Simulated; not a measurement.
# C2H3OZn at 2 levels of theory: results, times and hardware

C2H3OZn (SMILES OC=[CH][Zn]) has 7 atoms, and is taken here as neutral and with spin multiplicity 2. A run at the r²SCAN-D4/def2-SVP level (88 basis functions) needed 2.9 s, on 2 threads of an Arm Neoverse V2.

Neighbour distances include: Zn–C 2.14 Å, C–O 1.37 Å, C–C 1.32 Å, O–H 0.97 Å. Single points, computed with an electronic-structure code. Settings: unrestricted. Each run used 2 threads of an Arm Neoverse V2.

| Method | Basis | Energy (hartree) | Wall time | Notes |
| --- | --- | --- | --- | --- |
| r²SCAN-D4 | def2-SVP (88 functions) | −1932.08046 | 2.9 s | no search from other starts |
| HF | STO-3G (36 functions) | −1907.78502 | 2.8 s |  |

No ratio is drawn from the two times, since the runs differ in settings. ⟨S²⟩ of the unrestricted determinant reaches 1.99, against 0.75 for a pure spin state.

The r²SCAN-D4/def2-SVP run was launched with `dft run input.yaml --threads 2 --pin off --max-ram 4350MiB --events-out events.jsonl --progress --plain --runs-dir runs`.

Each time is the wall time of a single run on a host shared with other jobs, which makes it rough. The times of the program are those of a development build of December 2026. Unless noted, its times include a search for a lower state from other starts. The results hold for the settings shown, and need not be converged.
